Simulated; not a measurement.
# The cost of calculations on C2H5Al2

C2H5Al2 has 9 atoms, and is taken here as neutral and with spin multiplicity 2. A run at the r²SCAN-D4/def2-SVP level (89 basis functions) took 3.9 s, on 2 threads of an Arm Neoverse V2. Every run below took under ten seconds.

Neighbour distances include: Al–Al 2.64 Å, Al–C 1.99 to 2.20 Å, C–C 1.46 Å, Al–H 1.56 to 1.57 Å. Single points, run with an electronic-structure code. Settings: unrestricted. Hardware for each run: 2 threads of an Arm Neoverse V2.
- r²SCAN-D4 (def2-SVP, 89 functions; no search from other starts): 3.9 s; energy −563.66339 hartree
- HF (STO-3G, 33 functions): 0.26 s; energy −555.60363 hartree

No ratio is drawn from the two times, since the runs differ in settings.

The r²SCAN-D4/def2-SVP run was launched with `dft run input.yaml --threads 2 --pin off --max-ram 4350MiB --events-out events.jsonl --progress --plain --runs-dir runs`.

Times are wall-clock times, each measured once on a host shared with other jobs, which makes it rough. The program was a development build of December 2026, and later builds may differ in speed. Unless noted, its times include a search for a lower state from other starts. Results belong to these settings; their convergence is not shown here.
